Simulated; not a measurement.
# What PBE and r²SCAN cost for GaSb

The system is a crystal of composition GaSb. A run at the r²SCAN level (2 atoms, 16×16×16 k mesh) took 34 s, on 1 thread of an Intel Xeon 6975P-C (Granite Rapids). Every run below took under a minute.

Cell: 2 atoms, space group I4mm, edges of 4.458 Å, angles of 128.5°, 128.5° and 75.8°, 26.39 Å³ per atom. Single points with forces and stress, run with an electronic-structure code. Settings: a 16×16×16 k mesh; no spin polarisation. Each one ran with 1 thread of an Intel Xeon 6975P-C (Granite Rapids).
- PBE (plane waves to 420 eV with PAW; also bands on a path, DOS, Bader charges, populations and fields on a grid): 54 s; no gap, pressure 0.0 GPa, largest force 0.007 eV/Å
- r²SCAN (plane waves to 500 eV with PAW): 34 s; no gap, pressure −1.8 GPa, largest force 0.047 eV/Å

No cost ratio is given, since the runs differ in settings.

The r²SCAN run was launched with `dft run input.yaml --threads 1 --pin off --max-ram 2560MiB --backend cpu --events-out ev --progress --plain --runs-dir out`.

Each time is the wall time of a single run on a host shared with other jobs, which makes it rough. The times of the program are those of a development build of December 2026. The results hold for the settings shown, and need not be converged.
